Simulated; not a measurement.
# How long does r²SCAN take for CH5BrCaSi?

CH5BrCaSi (SMILES C[SiH+][CaH-][Br]) has 9 atoms, and is taken here as neutral and with spin multiplicity 1. A run at the r²SCAN-D4/def2-SVP level (113 basis functions) took 3.0 s, on 2 threads of an Arm Neoverse V1.

Neighbour distances include: Ca–Br 2.64 Å, Ca–Si 2.76 Å, Si–C 1.92 Å, Ca–H 1.73 Å. Single points, computed with an electronic-structure code. Each run used 2 threads of an Arm Neoverse V1.

| Method | Basis | Energy (hartree) | Wall time | Notes |
| --- | --- | --- | --- | --- |
| r²SCAN-D4 | def2-SVP (113 functions) | −3581.74471 | 3.0 s | no search from other starts |
| HF | STO-3G (50 functions) | −3540.51458 | 0.28 s |  |

No cost ratio is given, since the runs differ in settings.

The r²SCAN-D4/def2-SVP run was launched with `dft run input.yaml --threads 2 --pin off --max-ram 4350MiB --events-out events.jsonl --progress --plain --runs-dir runs`.

Each time is the wall time of a single run on a host shared with other jobs, which makes it rough. The times of the program are those of a development build of December 2026. Unless noted, its times include a search for a lower state from other starts. The results hold for the settings shown, and need not be converged.
